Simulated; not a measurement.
How long does MP2 take for C3H9N6Tm?

C3H9N6Tm has 19 atoms, and is taken here as neutral and with spin multiplicity 3, which need not be its ground state. A run at the MP2/def2-SVP level (252 basis functions) finished in 93 s, on 4 threads of an Intel Xeon at 2.7 GHz, building on an earlier run. Every run below took under ten minutes.

Neighbour distances include: Tm–N 2.33 Å, Tm–C 2.72 Å, C–N 1.32 Å, N–H 1.01 Å. Single points, computed with an electronic-structure code. Settings: unrestricted; no search from other starts; core potential; started from an earlier run. Each run used 4 threads of an Intel Xeon at 2.7 GHz.

Method     Basis                      Energy (hartree)  Correlation energy (hartree)  Dipole (D)  Wall time  Notes
PBE-D4     def2-TZVP (429 functions)  −1534.02657       –                             0.37        2.8 min    also forces
r²SCAN-D4  def2-TZVP (429 functions)  −1533.66262       –                             0.05        9.3 min    also forces
HF         def2-TZVP (429 functions)  −1528.39643       –                             –           3.6 min
PBE0-D4    def2-TZVP (429 functions)  −1533.73885       –                             –           5.4 min
PBE-QIDH   def2-TZVP (429 functions)  −1532.87310       –                             –           8.9 min    13 frozen orbitals
MP2        def2-SVP (252 functions)   −1530.39189       −2.53953                      –           93 s       13 frozen orbitals

No ratio to PBE-D4/def2-TZVP is drawn for the higher levels, because of different settings or a start from an earlier run.

The MP2/def2-SVP run was launched with:
    dft run in.yaml --threads 4 --pin off --events-out ev --progress --plain --max-ram 6963MiB

Each time is the wall time of a single run on a shared host, where other jobs can slow it. The program was a development build of December 2026, and later builds may differ in speed. Results belong to these settings; their convergence is not shown here.
